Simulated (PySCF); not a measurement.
# The cost of calculations on C5H2ClNP2

C5H2ClNP2 (SMILES N#Cc1cpc(Cl)cp1) has 11 atoms, and is taken here as neutral and with spin multiplicity 1. An NMR calculation at the B3LYP/pcSseg-1 level (184 basis functions) finished in 16 s in PySCF, on 1 thread of an AMD EPYC 9R14 (Zen 4). Every run below took under a minute.

Neighbour distances include: C–Cl 1.74 Å, C–P 1.73 to 1.76 Å, C–N 1.16 Å, C–C 1.39 to 1.43 Å. NMR calculations, run with PySCF 2.14.0 (with in-house routines). Settings: pcSseg-1 (184 functions); density fitting. Each one ran with 1 thread of an AMD EPYC 9R14 (Zen 4).

| Method | Mean C shielding (ppm) | Mean H shielding (ppm) | HOMO–LUMO gap (eV) | Wall time | Notes |
| --- | --- | --- | --- | --- | --- |
| B3LYP | 17.3 | 22.03 | 4.04 | 16 s |  |
| PBE0 | 22.9 | 21.36 | 4.40 | 16 s | continuum solvent, dimethylsulfoxide |

No ratio is drawn from the two times, since the runs differ in settings.

Each time is the wall time of a single run on a shared host, where other jobs can slow it. The results hold for the settings shown, and need not be converged.
